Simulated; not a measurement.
# The cost of calculations on Sr5Ru2N6

The system is a periodic cell of composition Sr5Ru2N6. A run at the r²SCAN level (26 atoms, 6×6×3 k mesh) needed 41 min, on 2 threads of an Arm Neoverse N1.

Cell: 26 atoms, space group C2/c, edges of 6.288, 6.288 and 13.293 Å, angles of 100.5°, 100.5° and 66.5°, 18.10 Å³ per atom. Single points with forces, stress, populations and field gradients, run with an electronic-structure code. Settings: a 6×6×3 k mesh; spin-polarised. Each one ran with 2 threads of an Arm Neoverse N1.
- PBE (plane waves to 420 eV with PAW; also fields on a grid): 14 min; no gap, pressure −1.2 GPa, largest force 0.389 eV/Å
- r²SCAN (plane waves to 500 eV with PAW): 41 min; no gap, pressure −2.8 GPa, largest force 0.591 eV/Å

No cost ratio is given, since the runs differ in settings.

The r²SCAN run was launched with `dft run input.yaml --threads 2 --pin off --max-ram 5120MiB --backend cpu --events-out ev --progress --plain --runs-dir out`.

Each time is the wall time of a single run on a host shared with other jobs, which makes it rough. The program was a development build of December 2026, and later builds may differ in speed. With spin, its times can include a search for a lower state. Some runs may not have reached the lowest state. Results belong to these settings; their convergence is not shown here.
